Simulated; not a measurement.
The cost of calculations on C2H4Sn

C2H4Sn has 7 atoms, and is taken here as neutral and with spin multiplicity 3, which need not be its ground state. A run at the PBE0-D4/def2-TZVP level (136 basis functions) took 16 s, on 4 threads of an Arm Neoverse V2. Every run below took under a minute.

Neighbour distances: Sn–C 2.08 Å, C–C 1.21 Å, Sn–H 1.70 Å, C–H 1.07 Å. Single points, run with an electronic-structure code. Settings: def2-TZVP (136 functions); unrestricted; no search from other starts; core potential. Each one ran with 4 threads of an Arm Neoverse V2.

Method     Energy (hartree)  Wall time  Notes
PBE-D4     −292.53808        13 s       started from an earlier run
r²SCAN-D4  −292.68710        24 s       started from an earlier run
PBE0-D4    −292.55961        16 s

No ratio to PBE-D4 is drawn for r²SCAN-D4 or PBE0-D4, because of different settings or a start from an earlier run.

The PBE0-D4 run was launched with:
    dft run in.yaml --threads 4 --pin off --events-out ev --progress --plain --max-ram 3916MiB

Each time is the wall time of a single run on a shared host, where other jobs can slow it. The program was a development build of December 2026, and later builds may differ in speed. Results belong to these settings; their convergence is not shown here.
